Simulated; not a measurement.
# How long does r²SCAN take for ZnS?

The system is a crystal of composition ZnS. A relaxation of cell and atoms at the r²SCAN level (16 atoms, 9×9×1 k mesh) took 50 s, on 8 threads of an Arm Neoverse V2. Every run below took under a minute.

Starting cell: 16 atoms, space group P3m1, edges of 3.805, 3.805 and 24.916 Å, angles of 90°, 90° and 120°, 19.53 Å³ per atom. Relaxations of cell and atoms, run with an electronic-structure code. Further output: fields on a grid. Settings: no spin polarisation. Each one ran with 8 threads of an Arm Neoverse V2.

| Method | Basis | k mesh | Relaxed volume (Å³/atom) | Gap (eV) | Wall time |
| --- | --- | --- | --- | --- | --- |
| PBE | PAW, 420 eV | 9×9×2 | 20.17 | 2.03 | 51 s |
| r²SCAN | PAW, 500 eV | 9×9×1 | 19.57 | 2.72 | 50 s |

No cost ratio is given, since the runs differ in settings.

The r²SCAN run was launched with `dft run input.yaml --threads 8 --pin off --max-ram 22528MiB --backend cpu --events-out ev --progress --plain --runs-dir out`.

Times are wall-clock times, each measured once on a shared host, where other jobs can slow it. The times of the program are those of a development build of December 2026. Gaps are read on the k mesh, which can miss the band edges. Results belong to these settings; their convergence is not shown here.
